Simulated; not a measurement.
# What LDA and CCSD(T) cost for CH7NSiZn

CH7NSiZn has 11 atoms, and is taken here as neutral and with spin multiplicity 1. A run at the CCSD(T)/def2-TZVPP level (266 basis functions) took 2.4 min, on 4 threads of an Arm Neoverse V2.

Neighbour distances include: Si–N 1.72 Å, Si–C 1.87 Å, Si–H 1.49 Å, N–H 1.01 Å. No bond of normal length joins CH7NSi and Zn, which come within 3.20 Å. Single points, computed with an electronic-structure code. Each one ran with 4 threads of an Arm Neoverse V2.

| Method | Basis | Energy (hartree) | Correlation energy (hartree) | HOMO–LUMO gap (eV) | Dipole (D) | Wall time | Notes |
| --- | --- | --- | --- | --- | --- | --- | --- |
| LDA | def2-TZVPP (266 functions) | −2161.11497 | – | 4.29 | – | 1.2 s |  |
| revPBE-D4 | def2-TZVPP (266 functions) | −2165.85542 | – | 4.38 | – | 1.8 s |  |
| B97M-V | def2-TZVPP (266 functions) | −2165.60531 | – | 4.48 | – | 8.0 s |  |
| r²SCAN-D4 | def2-TZVPP (266 functions) | −2165.93771 | – | 4.90 | 1.40 | 4.2 s | also forces |
| CAM-B3LYP-D4 | def2-TZVPP (266 functions) | −2166.11981 | – | 7.99 | – | 3.3 s |  |
| HSE06-D4 | def2-TZVPP (266 functions) | −2165.54315 | – | 5.14 | – | 3.2 s |  |
| PBE0-D4 | def2-TZVPP (266 functions) | −2165.55770 | – | 5.90 | – | 2.9 s |  |
| PBE-QIDH | def2-TZVPP (266 functions) | −2165.20292 | – | – | – | 5.5 s | 16 frozen orbitals |
| MP2 | def2-QZVPP (494 functions) | −2164.36699 | −1.09442 | – | – | 19 s | 16 frozen orbitals |
| RPA@PBE | def2-TZVPP (266 functions) | −2164.68720 | −1.53654 | – | – | 4.7 s | 16 frozen orbitals |
| CCSD(T) | def2-TZVPP (266 functions) | −2164.27351 | −1.05532 | – | – | 2.4 min | 16 frozen orbitals |

At the same numerical settings on the same kind of machine, PBE-QIDH/def2-TZVPP took about 4.6 times as long as LDA/def2-TZVPP, RPA@PBE/def2-TZVPP about 3.9 times and CCSD(T)/def2-TZVPP about 120 times. No ratio to LDA/def2-TZVPP is drawn for r²SCAN-D4/def2-TZVPP or MP2/def2-QZVPP, since the runs differ in settings.

The CCSD(T)/def2-TZVPP run was launched with `dft run in.yaml --threads 4 --pin off --events-out ev --progress --plain --max-ram 10444MiB`.

Times are wall-clock times, each measured once on a host shared with other jobs, which makes it rough. The program was a development build of December 2026, and later builds may differ in speed. Unless noted, its times include a search for a lower state from other starts. Results belong to these settings; their convergence is not shown here.
